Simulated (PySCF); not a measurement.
# CH4P: results and run times by method

CH4P (SMILES [CH2-]P) has 6 atoms, and is taken here with a charge of −1 and with spin multiplicity 1. A run at the CCSD(T)/ma-def2-TZVP level (100 basis functions) took 27 s in PySCF, on 1 thread of an Arm Neoverse N1. Every run below took under a minute.

Neighbour distances: C–P 1.74 Å, P–H 1.45 to 1.48 Å, C–H 1.10 Å. Single points, run with PySCF 2.14.0 (with in-house routines). Settings: ma-def2-TZVP (100 functions). Each run used 1 thread of an Arm Neoverse N1.
- HF (density fitting): 0.54 s; energy −380.88359 hartree, HOMO–LUMO gap 6.18 eV
- ωB97X-D3(BJ) (density fitting): 2.3 s; energy −381.88678 hartree, HOMO–LUMO gap 6.10 eV
- MP2 (6 frozen orbitals): 2.3 s; energy −381.22631 hartree, correlation energy −0.34271 hartree
- CCSD(T) (6 frozen orbitals): 27 s; energy −381.27484 hartree, correlation energy −0.39124 hartree

No ratio to HF is drawn for ωB97X-D3(BJ), MP2 or CCSD(T), because of different settings or a very short run. MP2 gives 88 % of the correlation energy of CCSD(T).

Times are wall-clock times, each measured once on a shared host, where other jobs can slow it. Results belong to these settings; their convergence is not shown here.
